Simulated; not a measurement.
# The cost of calculations on C4H12InN

C4H12InN has 18 atoms, and is taken here as neutral and with spin multiplicity 1. A run at the CCSD(T)/def2-TZVPP level needed 10 s, on one NVIDIA H100 GPU and 4 threads of an AMD EPYC 7R13 (Zen 3). Every run below took under a minute.

Neighbour distances include: In–N 2.03 Å, In–C 2.18 Å, C–C 1.52 Å, N–H 1.01 Å. Single points, run with an electronic-structure code. Settings: def2-TZVPP; core potential.

| Method | Energy (hartree) | Dipole (D) | Wall time | Hardware | Notes |
| --- | --- | --- | --- | --- | --- |
| LDA | −402.31549 | 0.24 | 4.8 s | 8 threads, Intel Xeon at 2.5 GHz (Skylake/Cascade Lake) | also forces |
| PBE-D4 | −404.32973 | 0.28 | 6.4 s | 8 threads, Intel Xeon at 2.5 GHz (Skylake/Cascade Lake) | also forces |
| B97M-V | −404.60738 | 0.32 | 18 s | 8 threads, Intel Xeon at 2.5 GHz (Skylake/Cascade Lake) | also forces |
| r²SCAN-D4 | −404.55460 | 0.35 | 9.3 s | 8 threads, Intel Xeon at 2.5 GHz (Skylake/Cascade Lake) | also forces |
| B3LYP-D4 | −404.71593 | 0.38 | 12 s | 8 threads, Intel Xeon at 2.5 GHz (Skylake/Cascade Lake) | also forces |
| PBE0-D4 | −404.36043 | 0.41 | 11 s | 8 threads, Intel Xeon at 2.5 GHz (Skylake/Cascade Lake) | also forces |
| ωB97M-V | −404.43729 | 0.41 | 26 s | 8 threads, Intel Xeon at 2.5 GHz (Skylake/Cascade Lake) | also forces |
| B2PLYP | −404.19950 | – | 19 s | 8 threads, Intel Xeon at 2.5 GHz (Skylake/Cascade Lake) |  |
| MP2 | −403.41408 | – | 13 s | 8 threads, Intel Xeon at 2.5 GHz (Skylake/Cascade Lake) |  |
| CCSD(T) | −403.51087 | – | 10 s | 1 × NVIDIA H100 + 4 threads, AMD EPYC 7R13 (Zen 3) |  |

With matching settings and hardware, r²SCAN-D4 took about 1.5 times as long as PBE-D4, and ωB97M-V about 4.0 times. No ratio to PBE-D4 is drawn for B2PLYP, MP2 or CCSD(T), since the runs differ in hardware or settings.

The MP2 run was launched with `dft run input.yaml --threads 8 --pin off --max-ram 18432MiB --backend cpu --events-out ev --progress --plain --runs-dir out`.

Times are wall-clock times, each measured once on a shared host, where other jobs can slow it. Other jobs may have used the GPU too. The times of the program are those of a development build of December 2026. Unless noted, its times include a search for a lower state from other starts. Results belong to these settings; their convergence is not shown here.
